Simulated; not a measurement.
# Timings for BaTiO3: r²SCAN and HSE06

The system is a periodic cell of composition BaTiO3. A run at the HSE06 level (135 atoms, 1×1×1 k mesh) needed 80 s, on one NVIDIA GB200 GPU and 8 threads of an Arm Neoverse V2. Every run below took under five minutes.

Cell: 135 atoms, space group Pm-3m, edges of 11.905 Å, angles of 90°, 12.50 Å³ per atom. Single points with forces, populations and analysis of states, run with an electronic-structure code. Settings: a 1×1×1 k mesh; no spin polarisation. Each run used one NVIDIA GB200 GPU and 8 threads of an Arm Neoverse V2.

| Method | Basis | Gap (eV) | Wall time |
| --- | --- | --- | --- |
| r²SCAN | PAW, 500 eV | 2.23 | 6.0 s |
| HSE06 | PAW, 420 eV | 3.28 | 80 s |

No cost ratio is given, since the runs differ in settings.

The HSE06 run was launched with `dft run in.yaml --threads 8 --pin off --max-ram 118750MiB --runs-dir r --events-out ev --progress --plain --backend cuda --devices 0, --max-vram 170GiB`.

Each time is the wall time of a single run on a host shared with other jobs, which makes it rough. Other jobs may have used the GPU too. The times of the program are those of a development build of December 2026. Gaps are read on the k mesh, which can miss the band edges. Results belong to these settings; their convergence is not shown here.
